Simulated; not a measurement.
# Ca32F65 at 2 levels of theory: results, times and hardware

The system is a supercell of composition Ca32F65 with a charge of +1 per cell. A run at the HSE06 level (97 atoms, 1×1×1 shifted k mesh) needed 2.3 min, on one NVIDIA GB200 GPU and 8 threads of an Arm Neoverse V2.

Cell: 97 atoms, edges of 10.843 Å, angles of 90°, 13.14 Å³ per atom. Single point with forces, populations and analysis of states, computed with an electronic-structure code. Settings: plane waves to 420 eV with PAW; a 1×1×1 shifted k mesh; spin-polarised; symmetry off. HSE06 took 2.3 min on one NVIDIA GB200 GPU and 8 threads of an Arm Neoverse V2. Result: gap 0.19 eV, largest force 0.399 eV/Å, net moment 2.00 μB.

At one k point in this cell, the results of HSE06 may be off.

Starting cell: 97 atoms, edges of 10.843 Å, angles of 90°, 13.14 Å³ per atom. Its atoms' positions may differ from those above. Relaxation of the atoms, computed with an electronic-structure code. Further output: populations. Settings: plane waves to 420 eV with PAW; a 1×1×1 shifted k mesh; no spin polarisation; symmetry off. PBEsol took 19 s on one NVIDIA H100 GPU and 4 threads of an AMD EPYC 7R13 (Zen 3). Result: gap 0.93 eV.

The HSE06 run was launched with `dft run in.yaml --threads 8 --pin off --max-ram 118750MiB --runs-dir r --events-out ev --progress --plain --backend cuda --devices 0, --max-vram 170GiB`.

Times are wall-clock times, each measured once on a shared host, where other jobs can slow it. Other jobs may have used the GPU too. The program was a development build of December 2026, and later builds may differ in speed. With spin, its times can include a search for a lower state. Gaps lie between the cell's highest filled and lowest empty level on the k mesh. The results hold for the settings shown, and need not be converged.
